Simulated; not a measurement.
# Timings for BN3HCl: PBE0, MP2 and more

BN3HCl (SMILES N#[N+][B-](=N)Cl) has 6 atoms, and is taken here as neutral and with spin multiplicity 3, which need not be its ground state. A run at the MP2/def2-TZVPP level (180 basis functions) needed 17 s, on 1 thread of an Intel Xeon 6975P-C (Granite Rapids). Every run below took under a minute.

Neighbour distances: B–Cl 1.78 Å, N–N 1.15 Å, B–N 1.42 to 1.43 Å, N–H 1.03 Å. Single points, run with an electronic-structure code. Settings: unrestricted. Each one ran with 1 thread of an Intel Xeon 6975P-C (Granite Rapids).

| Method | Basis | Energy (hartree) | Correlation energy (hartree) | Dipole (D) | Wall time | Notes |
| --- | --- | --- | --- | --- | --- | --- |
| PBE0 | def2-TZVPD (203 functions) | −649.59367 | – | 1.63 | 12 s | also forces |
| MP2 | def2-TZVPP (180 functions) | −649.00590 | −0.79887 | – | 17 s | 9 frozen orbitals |
| CCSD(T) | def2-SVP (79 functions) | −648.52274 | −0.69455 | – | 12 s | 9 frozen orbitals |

No ratio to PBE0/def2-TZVPD is drawn for MP2/def2-TZVPP or CCSD(T)/def2-SVP, since the runs differ in settings.

The MP2/def2-TZVPP run was launched with `dft run input.yaml --threads 1 --pin off --max-ram 2610MiB --events-out events.jsonl --progress --plain --runs-dir runs`.

Each time is the wall time of a single run on a host shared with other jobs, which makes it rough. The times of the program are those of a development build of December 2026. Unless noted, its times include a search for a lower state from other starts. The results hold for the settings shown, and need not be converged.
